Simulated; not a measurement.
# Timings for BeGa31N32: PBEsol and HSE06

The system is a supercell of composition BeGa31N32 with a charge of −1 per cell. A run at the HSE06 level (64 atoms, 1×1×1 shifted k mesh) took 14 s, on one NVIDIA GB200 GPU and 8 threads of an Arm Neoverse V2. Every run below took under a minute.

Cell: 64 atoms, edges of 8.996 Å, angles of 90°, 11.38 Å³ per atom. Single point with forces, populations and analysis of states, computed with an electronic-structure code. Settings: plane waves to 420 eV with PAW; a 1×1×1 shifted k mesh; no spin polarisation; symmetry off. HSE06 took 14 s on one NVIDIA GB200 GPU and 8 threads of an Arm Neoverse V2. Result: gap 4.32 eV, largest force 0.164 eV/Å.

Starting cell: 64 atoms, edges of 8.996 Å, angles of 90°, 11.38 Å³ per atom. Its atoms' positions may differ from those above. Relaxation of the atoms, run with an electronic-structure code. Further output: populations. Settings: plane waves to 420 eV with PAW; a 1×1×1 shifted k mesh; no spin polarisation; symmetry off. PBEsol took 5.5 s on one NVIDIA GB200 GPU and 8 threads of an Arm Neoverse V2. Result: gap 2.99 eV.

The HSE06 run was launched with `dft run in.yaml --threads 8 --pin off --max-ram 118750MiB --runs-dir r --events-out ev --progress --plain --backend cuda --devices 0, --max-vram 170GiB`.

Each time is the wall time of a single run on a host shared with other jobs, which makes it rough. Other jobs may have used the GPU too. The times of the program are those of a development build of December 2026. Gaps lie between the cell's highest filled and lowest empty level on the k mesh. The 1×1×1 mesh is coarse, and a denser one would cost more. The results hold for the settings shown, and need not be converged.
